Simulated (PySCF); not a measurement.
CHO at 8 levels of theory: results, times and hardware

CHO (SMILES [CH-]=O) has 3 atoms, and is taken here with a charge of −1 and with spin multiplicity 1. A run at the CCSD(T)/aug-cc-pVTZ level (115 basis functions) finished in 35 s in PySCF, on 1 thread of an Arm Neoverse V2.

Neighbour distances: C–O 1.23 Å, C–H 1.23 Å. Single points, computed with PySCF 2.14.0 (with in-house routines).

Method        Basis                        Energy (hartree)  Correlation energy (hartree)  HOMO–LUMO gap (eV)  Wall time  Hardware                   Notes
HF            aug-cc-pVTZ (115 functions)  −113.26276        –                             5.34                0.24 s     1 thread, Arm Neoverse V2  density fitting
B3LYP-D3(BJ)  ma-def2-TZVP (76 functions)  −113.91723        –                             2.42                0.87 s     1 thread, Arm Neoverse V2  density fitting; also fields on a grid
HSE06         ma-def2-TZVP (76 functions)  −113.78783        –                             2.03                1.3 s      1 thread, Arm Neoverse V1  density fitting
PBE0-D3(BJ)   ma-def2-TZVP (76 functions)  −113.77744        –                             2.68                0.50 s     1 thread, Arm Neoverse V1  density fitting
MP2           aug-cc-pVTZ (115 functions)  −113.67348        −0.41068                      –                   1.8 s      1 thread, Arm Neoverse V2  2 frozen orbitals
CCSD(T)       aug-cc-pVTZ (115 functions)  −113.70002        −0.43721                      –                   35 s       1 thread, Arm Neoverse V2  2 frozen orbitals

No ratio to HF/aug-cc-pVTZ is drawn for the higher levels, since the runs differ in hardware or settings. The highest filled level lies above zero in at least one run, where the extra charge is then held only by the finite basis. MP2/aug-cc-pVTZ gives 94 % of the correlation energy of CCSD(T)/aug-cc-pVTZ.

Another geometry was used too. Neighbour distances: C–O 1.24 Å, C–H 1.26 Å. Single points, run with PySCF 2.14.0 (with in-house routines). Settings: density fitting. Each one ran with 1 thread of an Arm Neoverse V2.

Method         Basis                           Energy (hartree)  HOMO–LUMO gap (eV)  Wall time  Notes
LDA            6-311++G(2d,2p) (64 functions)  −113.09517        1.64                0.25 s     continuum solvent, tetrahydrofuran
r²SCAN-D3(BJ)  ma-def2-TZVP (76 functions)     −113.84589        1.93                1.4 s

No cost ratio is given, since the runs differ in settings. The highest filled level lies above zero in at least one run, where the extra charge is then held only by the finite basis.

Times are wall-clock times, each measured once on a host shared with other jobs, which makes it rough. The results hold for the settings shown, and need not be converged.
